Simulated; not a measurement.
# How long does CCSD(T) take for C2H2BrN?

C2H2BrN (SMILES N=C=CBr) has 6 atoms, and is taken here as neutral and with spin multiplicity 1. A run at the CCSD(T)/def2-TZVPP level (169 basis functions) needed 72 s, on 2 threads of an Intel Xeon Platinum 8259CL (Cascade Lake). Every run below took under five minutes.

Neighbour distances include: C–Br 1.88 Å, C–N 1.22 Å, C–C 1.30 Å, N–H 1.02 Å. Single points, computed with an electronic-structure code. Each one ran with 2 threads of an Intel Xeon Platinum 8259CL (Cascade Lake).

| Method | Basis | Energy (hartree) | Correlation energy (hartree) | HOMO–LUMO gap (eV) | Dipole (D) | Wall time | Notes |
| --- | --- | --- | --- | --- | --- | --- | --- |
| BLYP-D4 | def2-TZVPP (169 functions) | −2706.31537 | – | 3.15 | – | 3.1 s |  |
| revPBE-D4 | def2-TZVPP (169 functions) | −2706.07794 | – | 3.18 | – | 2.8 s |  |
| B97M-V | def2-TZVPP (169 functions) | −2705.84629 | – | 3.80 | – | 9.5 s |  |
| r²SCAN-D4 | def2-TZVPP (169 functions) | −2706.22509 | – | 3.54 | 1.84 | 6.0 s | also forces |
| HSE06-D4 | def2-TZVPP (169 functions) | −2705.86053 | – | 4.57 | – | 5.0 s |  |
| PBE0-D4 | def2-TZVPP (169 functions) | −2705.86307 | – | 5.35 | – | 4.4 s |  |
| r²SCAN0-D4 | def2-TZVPP (169 functions) | −2706.20158 | – | 5.59 | – | 7.0 s |  |
| B2PLYP | def2-TZVPP (169 functions) | −2705.82302 | – | – | – | 8.5 s | 12 frozen orbitals |
| MP2 | def2-QZVPP (320 functions) | −2704.93984 | −1.13123 | – | – | 29 s | 12 frozen orbitals |
| RPA@PBE | def2-TZVPP (169 functions) | −2704.90793 | −1.20069 | – | – | 6.5 s | 12 frozen orbitals |
| CCSD(T) | def2-TZVPP (169 functions) | −2704.58552 | −0.83197 | – | – | 72 s | 12 frozen orbitals |

With matching settings and hardware, B2PLYP/def2-TZVPP took about 2.8 times as long as BLYP-D4/def2-TZVPP, RPA@PBE/def2-TZVPP about 2.1 times and CCSD(T)/def2-TZVPP about 24 times. No ratio to BLYP-D4/def2-TZVPP is drawn for r²SCAN-D4/def2-TZVPP or MP2/def2-QZVPP, since the runs differ in settings.

The CCSD(T)/def2-TZVPP run was launched with `dft run in.yaml --threads 2 --pin off --events-out ev --progress --plain --max-ram 4352MiB`.

Each time is the wall time of a single run on a host shared with other jobs, which makes it rough. The program was a development build of December 2026, and later builds may differ in speed. Unless noted, its times include a search for a lower state from other starts. The results hold for the settings shown, and need not be converged.
